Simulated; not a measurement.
# C4H9AlGe at 3 levels of theory: results, times and hardware

C4H9AlGe (SMILES C#[C][Al]([CH3])[CH2][GeH3]) has 15 atoms, and is taken here as neutral and with spin multiplicity 1. A run at the CCSD(T)/def2-SVP level (151 basis functions) needed 20 s, on 2 threads of an Intel Xeon 6975P-C (Granite Rapids). Every run below took under a minute.

Neighbour distances include: Ge–C 1.97 Å, Al–C 1.92 to 1.96 Å, C–C 1.22 Å, Ge–H 1.55 Å. Single points, computed with an electronic-structure code. Hardware for each run: 2 threads of an Intel Xeon 6975P-C (Granite Rapids).

| Method | Basis | Energy (hartree) | Correlation energy (hartree) | Wall time | Notes |
| --- | --- | --- | --- | --- | --- |
| MP2 | def2-TZVPP (340 functions) | −2475.01996 | −0.99352 | 11 s | 18 frozen orbitals |
| CCSD(T) | def2-SVP (151 functions) | −2474.42361 | −0.92035 | 20 s | 18 frozen orbitals |

No cost ratio is given, since the runs differ in settings.

Another geometry was used too. Neighbour distances include: Ge–C 1.97 Å, Al–C 1.95 to 2.00 Å, C–C 1.21 Å, Ge–H 1.50 Å. Single point, computed with an electronic-structure code. Settings: def2-SVP (151 functions); no search from other starts. r²SCAN-D4 took 1.7 s on 2 threads of an Intel Xeon 6975P-C (Granite Rapids). Result: energy −2476.63465 hartree, HOMO–LUMO gap 4.78 eV.

The CCSD(T)/def2-SVP run was launched with `dft run input.yaml --threads 2 --pin off --max-ram 5220MiB --events-out events.jsonl --progress --plain --runs-dir runs`.

Each time is the wall time of a single run on a shared host, where other jobs can slow it. The times of the program are those of a development build of December 2026. Unless noted, its times include a search for a lower state from other starts. The results hold for the settings shown, and need not be converged.
